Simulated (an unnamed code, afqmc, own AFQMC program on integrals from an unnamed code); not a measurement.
# AlBH2 at 16 levels of theory: results, times and hardware

AlBH2 has 4 atoms, and is taken here as neutral and with spin multiplicity 3, which need not be its ground state.

Neighbour distances: Al–B 2.08 Å, Al–H 1.58 Å. The geometry need not be a minimum. Single points, computed with the unnamed code.

| Method | Basis | Energy (hartree) | Correlation energy (hartree) | Wall time | Hardware | Notes |
| --- | --- | --- | --- | --- | --- | --- |
| PBE | cc-pVDZ (42 functions) | −268.10588 | – | 1.4 s | 1 thread, AMD EPYC 7R13 (Zen 3) | unrestricted |
| r²SCAN | cc-pVDZ (42 functions) | −268.25110 | – | 3.0 s | 1 thread, AMD EPYC 7R13 (Zen 3) | unrestricted |
| HF | cc-pVDZ (42 functions) | −267.62445 | – | 0.43 s | 1 thread, AMD EPYC 7R13 (Zen 3) | unrestricted |
| B3LYP | cc-pVDZ (42 functions) | −268.32115 | – | 1.0 s | 1 thread, AMD EPYC 7R13 (Zen 3) | unrestricted |
| HSE06 | cc-pVDZ (42 functions) | −268.13221 | – | 1.1 s | 1 thread, AMD EPYC 7R13 (Zen 3) | unrestricted |
| PBE0 | cc-pVDZ (42 functions) | −268.14041 | – | 1.1 s | 1 thread, AMD EPYC 7R13 (Zen 3) | unrestricted |
| B2PLYP | cc-pVDZ (42 functions) | −268.13919 | – | 1.3 s | 1 thread, AMD EPYC 7R13 (Zen 3) | 6 frozen orbitals; unrestricted |
| MP2 | cc-pVDZ (42 functions) | −267.73245 | −0.10800 | 0.90 s | 1 thread, Intel Xeon Platinum 8488C (Sapphire Rapids) | no frozen orbitals; unrestricted; also forces |
| RPA@PBE | cc-pVDZ (42 functions) | −267.85999 | −0.25671 | 2.2 s | 1 thread, AMD EPYC 7R13 (Zen 3) | 6 frozen orbitals; unrestricted |
| MRCISD+Q(4,4) | 6-31G (26 functions) | −267.66155 | – | 0.93 s | 1 thread, Arm Neoverse V1 | frozen core; restricted open-shell |
| CCSD(T) | cc-pVDZ (42 functions) | −267.76436 | −0.13991 | 1.6 s | 1 thread, AMD EPYC 7R13 (Zen 3) | 6 frozen orbitals; unrestricted |
| CCSD(T) | def2-QZVPP (187 functions) | −267.81465 | −0.16985 | 71 s | 4 threads, Arm Neoverse V2 | 6 frozen orbitals; unrestricted |
| CCSDT | 6-31G (26 functions) | −267.66645 | −0.09063 | 7.0 s | 1 thread, Arm Neoverse V1 | no frozen orbitals; unrestricted; density fitting |
| CCSDT(Q) | cc-pVDZ (42 functions) | −267.76578 | −0.14133 | 9.0 s | 1 thread, AMD EPYC 7R13 (Zen 3) | 6 frozen orbitals; unrestricted |
| CCSDTQ | cc-pVDZ (42 functions) | −267.76582 | −0.14137 | 37 s | 1 × NVIDIA H100 + 2 threads, AMD EPYC 7R13 (Zen 3) | 6 frozen orbitals; unrestricted |
| full CI | 6-31G (26 functions) | −267.66213 | – | 61 s | 1 thread, Intel Xeon Platinum 8488C (Sapphire Rapids) | 6 frozen orbitals; restricted open-shell |

No ratio to PBE/cc-pVDZ is drawn for the higher levels, because of different hardware or settings or searches for a lower state. CCSDTQ/cc-pVDZ lies 1.46 millihartree below CCSD(T)/cc-pVDZ.

Another geometry was used too. Neighbour distances: Al–B 2.32 Å, Al–H 1.60 Å. Single points, computed with afqmc (an in-house AFQMC program). Settings: unrestricted; 8 correlated electrons; integrals made beforehand.

| Method | Basis | Energy (hartree) | Hardware | Notes |
| --- | --- | --- | --- | --- |
| AFQMC/CISD | 6-31G (26 functions) | −267.65623 | 1 thread, Arm Neoverse V1 | phaseless, with the CISD trial state; statistical error 0.15 millihartree |
| AFQMC/CISD | cc-pVTZ (92 functions) | −267.79498 | 1 × NVIDIA H100 + 2 threads, AMD EPYC 7R13 (Zen 3) | phaseless, with the CISD trial state; statistical error 0.16 millihartree |

The AFQMC/CISD/cc-pVTZ run was launched with `afqmc ham --method phaseless --trial cisd --walkers 800 --populations 20 --least-time 60 --time-step 0.005 --steps-per-block 50 --equilibration-blocks 28 --max-blocks 4000 --target-error 0.00017 --factor-cut 1e-05 --start spin_pure --seed 3683 --release-times 0.24,0.51,0.99,1.62,2.4 --release-step 0.03 --release-every 3 --taylor-order 6`.

Each time is the wall time of a single run on a host shared with other jobs, which makes it rough. Other jobs may have used the GPU too. The times of the unnamed code are those of a development build of December 2026. Unless noted, its times include a search for a lower state from other starts. The results hold for the settings shown, and need not be converged.
